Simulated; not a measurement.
# What PBEsol and r²SCAN cost for BeGeP2

The system is a crystal of composition BeGeP2. A relaxation of cell and atoms at the r²SCAN+rVV10 level (8 atoms, 6×6×6 k mesh) needed 41 s, on 4 threads of an Arm Neoverse V1. Every run below took under a minute.

Starting cell: 8 atoms, space group I4_1/amd, edges of 5.940 Å, angles of 131.1°, 131.1° and 71.7°, 14.56 Å³ per atom. Relaxation of cell and atoms, computed with an electronic-structure code. Further output: fields on a grid. Settings: plane waves to 500 eV with PAW; a 6×6×6 k mesh; no spin polarisation. r²SCAN+rVV10 took 41 s on 4 threads of an Arm Neoverse V1. Result: relaxed volume 14.77 Å³/atom, no gap.

Starting cell: 8 atoms, space group I4_1/amd, edges of 6.420 Å, angles of 132.8°, 132.8° and 68.9°, 17.46 Å³ per atom. Relaxation of cell and atoms, run with an electronic-structure code. Further output: fields on a grid. Settings: plane waves to 420 eV with PAW; a 6×6×6 k mesh; no spin polarisation. PBEsol took 19 s on 4 threads of an Arm Neoverse V1. Result: relaxed volume 14.56 Å³/atom, no gap.

The r²SCAN+rVV10 run was launched with `dft run input.yaml --threads 4 --pin off --max-ram 4608MiB --backend cpu --events-out ev --progress --plain --runs-dir out`.

Each time is the wall time of a single run on a host shared with other jobs, which makes it rough. The times of the program are those of a development build of December 2026. The results hold for the settings shown, and need not be converged.
